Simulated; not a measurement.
# Mg3O2: results and run times by method

Mg3O2 has 5 atoms, and is taken here as neutral and with spin multiplicity 1. A run at the CCSD(T)/def2-TZVPP level (158 basis functions) took 52 s, on 4 threads of an Arm Neoverse V2, building on an earlier run. Every run below took under a minute.

Neighbour distances: Mg–Mg 2.86 Å, Mg–O 2.12 to 2.13 Å, O–O 1.57 Å. Single points, run with an electronic-structure code. Settings: no search from other starts; started from an earlier run. Hardware for each run: 4 threads of an Arm Neoverse V2.

| Method | Basis | Energy (hartree) | Correlation energy (hartree) | HOMO–LUMO gap (eV) | Dipole (D) | Wall time | Notes |
| --- | --- | --- | --- | --- | --- | --- | --- |
| PBE-D4 | def2-TZVP (158 functions) | −750.20282 | – | 0.28 | 0.25 | 1.3 s | also forces |
| r²SCAN-D4 | def2-TZVP (158 functions) | −750.55798 | – | 0.40 | – | 2.4 s |  |
| HF | def2-TZVP (158 functions) | −748.53367 | – | 4.16 | – | 0.80 s |  |
| PBE0-D4 | def2-TZVP (158 functions) | −750.23010 | – | 1.25 | – | 1.6 s |  |
| ωB97M-V | def2-TZVP (158 functions) | −750.62778 | – | 3.79 | – | 5.5 s |  |
| CCSD(T) | def2-TZVPP (158 functions) | −749.68044 | −1.14675 | – | – | 52 s | 5 frozen orbitals |

No ratio to PBE-D4/def2-TZVP is drawn for the higher levels, since the runs differ in settings.

The CCSD(T)/def2-TZVPP run was launched with `dft run in.yaml --threads 4 --pin off --events-out ev --progress --plain --max-ram 3916MiB`.

Times are wall-clock times, each measured once on a shared host, where other jobs can slow it. The program was a development build of December 2026, and later builds may differ in speed. The results hold for the settings shown, and need not be converged.
